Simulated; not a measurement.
# The cost of calculations on CH4NSi

CH4NSi has 7 atoms, and is taken here with a charge of +1 and with spin multiplicity 1. A run at the CCSD(T)/def2-TZVPP level (160 basis functions) finished in 18 s, on 2 threads of an Arm Neoverse V1.

Neighbour distances include: Si–N 1.60 Å, Si–C 1.83 Å, C–N 1.53 Å, Si–H 1.47 Å. Single points, run with an electronic-structure code. Settings: def2-TZVPP (160 functions). Hardware for each run: 2 threads of an Arm Neoverse V1.
- PBE-D4: 1.5 s; energy −384.18548 hartree
- r²SCAN-D4: 3.4 s; energy −384.36514 hartree
- B3LYP-D4: 2.1 s; energy −384.47602 hartree
- PBE0-D4: 2.1 s; energy −384.21562 hartree, HOMO–LUMO gap 6.09 eV
- ωB97M-V: 7.0 s; energy −384.38684 hartree
- CCSD(T) (7 frozen orbitals): 18 s; energy −383.80615 hartree, correlation energy −0.51735 hartree

At the same numerical settings on the same kind of machine, r²SCAN-D4 took about 2.2 times as long as PBE-D4, ωB97M-V about 4.7 times and CCSD(T) about 12 times.

The CCSD(T) run was launched with `dft run in.yaml --threads 2 --pin off --events-out ev --progress --plain --max-ram 4352MiB`.

Times are wall-clock times, each measured once on a host shared with other jobs, which makes it rough. The times of the program are those of a development build of December 2026. Unless noted, its times include a search for a lower state from other starts. Results belong to these settings; their convergence is not shown here.
